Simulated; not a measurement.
# Timings for CH6ClOSi: PBE, CCSD(T) and more

CH6ClOSi has 10 atoms, and is taken here with a charge of −1 and with spin multiplicity 1. A run at the CCSD(T)/def2-TZVPPD level (278 basis functions) needed 50 s, on 8 threads of a virtual AMD Turin. Every run below took under a minute.

Neighbour distances include: Si–O 2.08 Å, Si–C 1.85 Å, Si–H 1.49 to 1.52 Å, O–H 0.96 Å. No bond of normal length joins Cl and CH6OSi, which come within 2.37 Å. The geometry comes from a search for a transition state. Single points, run with an electronic-structure code. Each one ran with 8 threads of a virtual AMD Turin.

| Method | Basis | Energy (hartree) | Correlation energy (hartree) | HOMO–LUMO gap (eV) | Wall time | Notes |
| --- | --- | --- | --- | --- | --- | --- |
| BLYP-D4 | def2-TZVPPD (278 functions) | −866.70001 | – | – | 1.6 s |  |
| PBE-D4 | def2-TZVPPD (278 functions) | −866.25450 | – | – | 1.6 s |  |
| B97M-V | def2-TZVPPD (278 functions) | −866.50635 | – | – | 3.9 s |  |
| r²SCAN-D4 | def2-TZVPPD (278 functions) | −866.60500 | – | – | 2.5 s |  |
| HF | STO-3G (34 functions) | −854.68417 | – | – | 0.25 s |  |
| B3LYP-D4 | def2-TZVPPD (278 functions) | −866.78200 | – | – | 2.1 s |  |
| PBE0-D4 | def2-TZVPPD (278 functions) | −866.31658 | – | 5.80 | 2.0 s |  |
| ωB97M-V | def2-TZVPPD (278 functions) | −866.61760 | – | – | 4.7 s |  |
| PBE-QIDH | def2-TZVPPD (278 functions) | −866.12558 | – | – | 4.2 s | 12 frozen orbitals |
| MP2 | def2-QZVPPD (482 functions) | −865.57092 | −0.84195 | – | 12 s | 12 frozen orbitals |
| RPA@PBE | def2-TZVPPD (278 functions) | −865.96338 | −1.33004 | – | 3.1 s | 12 frozen orbitals |
| CCSD(T) | def2-TZVPPD (278 functions) | −865.56975 | −0.86674 | – | 50 s | 12 frozen orbitals |

On like hardware and at like settings, PBE-QIDH/def2-TZVPPD took about 2.7 times as long as PBE-D4/def2-TZVPPD, RPA@PBE/def2-TZVPPD about 2.0 times and CCSD(T)/def2-TZVPPD about 32 times. No ratio to PBE-D4/def2-TZVPPD is drawn for MP2/def2-QZVPPD, since the runs differ in settings.

The CCSD(T)/def2-TZVPPD run was launched with `dft run in.yaml --threads 8 --pin off --events-out ev --progress --plain --max-ram 19148MiB`.

Each time is the wall time of a single run on a host shared with other jobs, which makes it rough. The program was a development build of December 2026, and later builds may differ in speed. Unless noted, its times include a search for a lower state from other starts. The results hold for the settings shown, and need not be converged.
